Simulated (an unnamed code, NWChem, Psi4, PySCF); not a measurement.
# What PBE and CCSD(T) cost for BiCl3

BiCl3 has 4 atoms, and is taken here with a charge of +1 and with spin multiplicity 2. A run at the CCSD(T)/def2-SVP level (80 basis functions) finished in 87 s in the unnamed code, on 1 thread of an Arm Neoverse V1.

Neighbour distances: Bi–Cl 2.42 Å. Single points, computed with the unnamed code. Settings: def2-SVP (80 functions); unrestricted; core potential. Each run used 1 thread of an Arm Neoverse V1.

| Method | Energy (hartree) | Correlation energy (hartree) | Wall time | Notes |
| --- | --- | --- | --- | --- |
| PBE | −1594.01090 | – | 28 s |  |
| revPBE | −1594.36873 | – | 28 s |  |
| r²SCAN | −1594.55278 | – | 74 s |  |
| HF | −1591.34691 | – | 22 s |  |
| B3LYP | −1594.64505 | – | 38 s |  |
| PBE0 | −1594.07734 | – | 30 s |  |
| ωB97M-V | −1594.39032 | – | 4.2 min |  |
| PBE-QIDH | −1593.41356 | – | 46 s | 19 frozen orbitals |
| MP2 | −1591.84215 | −0.49524 | 23 s | 19 frozen orbitals |
| RPA@PBE | −1592.12864 | −0.84249 | 60 s | 19 frozen orbitals |
| CCSD(T) | −1591.90360 | −0.55669 | 87 s | 19 frozen orbitals |

No ratio to PBE is drawn for the higher levels, because of different settings or searches for a lower state. MP2 gives 89 % of the correlation energy of CCSD(T).

The geometry is the same as above. Single points, computed with Psi4 1.11. Settings: def2-SVP (80 functions); unrestricted; core potential.

| Method | Energy (hartree) | Correlation energy (hartree) | Notes |
| --- | --- | --- | --- |
| PBE | −1594.01090 | – | also forces |
| M06-L | −1594.68401 | – | also forces |
| HF | −1591.34691 | – | also forces |
| PBE0 | −1594.07734 | – | also forces |
| DSD-PBEP86 | −1592.96203 | – | 19 frozen orbitals; density fitting for correlation |
| MP2 | −1591.84215 | −0.49524 | 19 frozen orbitals |
| MP3 | −1591.87910 | −0.53220 | 19 frozen orbitals |
| CCSD(T) | −1591.90360 | −0.55669 | 19 frozen orbitals |

MP2 gives 89 % of the correlation energy of CCSD(T).

The geometry is the same as above. Single points, run with NWChem 7.3.0. Settings: def2-SVP (80 functions); unrestricted; core potential.

| Method | Energy (hartree) | Correlation energy (hartree) | Notes |
| --- | --- | --- | --- |
| PBE | −1594.00665 | – |  |
| r²SCAN | −1594.54627 | – |  |
| HF | −1591.34691 | – |  |
| B3LYP | −1594.64505 | – |  |
| B2PLYP | −1593.76159 | – | 19 frozen orbitals |
| MP2 | −1591.84215 | −0.49524 | 19 frozen orbitals |
| MP3 | −1591.87910 | −0.53220 | 19 frozen orbitals |
| CCSD | −1591.88527 | −0.53837 | 19 frozen orbitals |

MP2 gives 92 % of the correlation energy of CCSD.

The geometry is the same as above. Single points, computed with PySCF 2.14.0. Settings: def2-SVP (80 functions); unrestricted; core potential.

| Method | Energy (hartree) | Correlation energy (hartree) | Notes |
| --- | --- | --- | --- |
| BLYP | −1594.51165 | – |  |
| r²SCAN | −1594.55278 | – |  |
| PBE0 | −1594.07733 | – |  |
| B2PLYP | −1593.74857 | – | 19 frozen orbitals |
| CCSD(T) | −1591.88237 | −0.57957 | 19 frozen orbitals |

The CCSD(T) (unnamed code) run was launched with `dft run job.yaml --threads 1 --pin off --max-ram 3480MiB --events-out events.jsonl --progress --plain --runs-dir runs`.

Each time is the wall time of a single run on a shared host, where other jobs can slow it. The unnamed code was a development build of December 2026, and later builds may differ in speed. Unless noted, its times include a search for a lower state from other starts. Results belong to these settings; their convergence is not shown here.
